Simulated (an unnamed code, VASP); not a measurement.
The cost of calculations on Mo2PdS4

The system is a crystal of composition Mo2PdS4. A run at the r²SCAN level (7 atoms, 7×4×7 k mesh) needed 2.0 min in the unnamed code, on 1 thread of an Arm Neoverse V2, building on an earlier run.

Cell: 7 atoms, space group C2/m, edges of 3.311, 6.624 and 5.958 Å, angles of 114.6°, 90° and 104.5°, 16.32 Å³ per atom. Single point with forces, stress and fields on a grid, run with VASP 6.6.1. Settings: plane waves to 520 eV with PAW (Mo_sv, Pd, S); a 9×5×5 k mesh; no spin polarisation; symmetry off; PBE with 1 MPI rank on an AMD EPYC (Zen 5). Result: no gap, pressure 2.4 GPa, largest force 0.949 eV/Å.

The forces show that the atoms are well away from equilibrium.

Another cell: 7 atoms, space group C2/m, edges of 3.554, 6.172 and 6.747 Å, angles of 116.2°, 74.7° and 90°, 18.13 Å³ per atom. Single point with forces, stress, bands on a path, DOS, Bader charges, populations and fields on a grid, computed with the unnamed code. Settings: plane waves to 500 eV with PAW; a 7×4×7 k mesh; no spin polarisation; started from an earlier run. r²SCAN took 2.0 min on 1 thread of an Arm Neoverse V2. Result: no gap, pressure −7.6 GPa, largest force 1.828 eV/Å.

The forces show that the atoms are well away from equilibrium.

The r²SCAN run was launched with:
    dft run input.yaml --threads 1 --pin off --max-ram 2560MiB --backend cpu --events-out ev --progress --plain --runs-dir out

Times are wall-clock times, each measured once on a host shared with other jobs, which makes it rough. The unnamed code was a development build of December 2026, and later builds may differ in speed. The results hold for the settings shown, and need not be converged.
